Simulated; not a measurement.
# SnNH3 at 11 levels of theory: results, times and hardware

SnNH3 has 5 atoms, and is taken here as neutral and with spin multiplicity 1. A run at the CCSD(T)/def2-TZVPP level (123 basis functions) took 11 s, on 2 threads of an Intel Xeon Platinum 8259CL (Cascade Lake). Every run below took under a minute.

Neighbour distances: Sn–N 2.01 Å, Sn–H 1.78 Å, N–H 1.01 Å. Single points, computed with an electronic-structure code. Settings: core potential. Hardware for each run: 2 threads of an Intel Xeon Platinum 8259CL (Cascade Lake).

| Method | Basis | Energy (hartree) | Correlation energy (hartree) | HOMO–LUMO gap (eV) | Wall time | Notes |
| --- | --- | --- | --- | --- | --- | --- |
| LDA | def2-TZVPP (123 functions) | −270.07302 | – | – | 0.70 s |  |
| PBE-D4 | def2-TZVPP (123 functions) | −270.81253 | – | – | 1.1 s |  |
| B97M-V | def2-TZVPP (123 functions) | −270.86987 | – | – | 3.4 s |  |
| r²SCAN-D4 | def2-TZVPP (123 functions) | −270.92784 | – | – | 1.9 s |  |
| B3LYP-D4 | def2-TZVPP (123 functions) | −270.96571 | – | – | 1.4 s |  |
| PBE0-D4 | def2-TZVPP (123 functions) | −270.82035 | – | 4.55 | 1.2 s |  |
| ωB97M-V | def2-TZVPP (123 functions) | −270.80387 | – | – | 3.7 s |  |
| B2PLYP | def2-TZVPP (123 functions) | −270.62790 | – | – | 2.8 s | 5 frozen orbitals |
| MP2 | def2-QZVPP (229 functions) | −270.33553 | −0.76294 | – | 7.0 s | 5 frozen orbitals |
| RPA@PBE | def2-TZVPP (123 functions) | −270.34139 | −0.80531 | – | 2.7 s | 5 frozen orbitals |
| CCSD(T) | def2-TZVPP (123 functions) | −270.12808 | −0.56020 | – | 11 s | 5 frozen orbitals |

On like hardware and at like settings, B2PLYP/def2-TZVPP took about 2.6 times as long as PBE-D4/def2-TZVPP, RPA@PBE/def2-TZVPP about 2.6 times and CCSD(T)/def2-TZVPP about 10 times. No ratio to PBE-D4/def2-TZVPP is drawn for MP2/def2-QZVPP, since the runs differ in settings.

The CCSD(T)/def2-TZVPP run was launched with `dft run in.yaml --threads 2 --pin off --events-out ev --progress --plain --max-ram 4352MiB`.

Times are wall-clock times, each measured once on a shared host, where other jobs can slow it. The program was a development build of December 2026, and later builds may differ in speed. Unless noted, its times include a search for a lower state from other starts. Results belong to these settings; their convergence is not shown here.
